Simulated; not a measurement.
# C14H8N2: results and run times by method

C14H8N2 (SMILES N#Cc1ccccc1-c1ccccc1C#N) has 24 atoms, and is taken here as neutral and with spin multiplicity 1. A run at the MP2/def2-SVP level (264 basis functions) needed 9.0 s, on 4 threads of an Intel Xeon 6975P-C (Granite Rapids), building on an earlier run. Every run below took under a minute.

Neighbour distances: C–N 1.17 Å, C–C 1.40 to 1.49 Å, C–H 1.10 Å. Single points, computed with an electronic-structure code. Settings: no search from other starts. Each one ran with 4 threads of an Intel Xeon 6975P-C (Granite Rapids).
- PBE-D4 (def2-TZVP, 544 functions; started from an earlier run): 6.5 s; energy −647.24122 hartree, HOMO–LUMO gap 3.60 eV
- r²SCAN-D4 (def2-TZVP, 544 functions; started from an earlier run; also forces): 13 s; energy −647.65672 hartree, HOMO–LUMO gap 3.86 eV, dipole 3.82 D
- HF (6-31G, 160 functions): 1.9 s; energy −643.45314 hartree, HOMO–LUMO gap 10.68 eV
- B3LYP (6-31G, 160 functions): 2.7 s; energy −647.61916 hartree
- PBE0-D4 (def2-TZVP, 544 functions; started from an earlier run; also forces): 27 s; energy −647.26625 hartree, HOMO–LUMO gap 5.30 eV, dipole 3.80 D
- MP2 (def2-SVP, 264 functions; 16 frozen orbitals; started from an earlier run): 9.0 s; energy −645.32782 hartree, correlation energy −2.11490 hartree

No ratio to PBE-D4/def2-TZVP is drawn for the higher levels, since the runs differ in settings.

The MP2/def2-SVP run was launched with `dft run in.yaml --threads 4 --pin off --events-out ev --progress --plain --max-ram 6963MiB`.

Each time is the wall time of a single run on a shared host, where other jobs can slow it. The program was a development build of December 2026, and later builds may differ in speed. The results hold for the settings shown, and need not be converged.
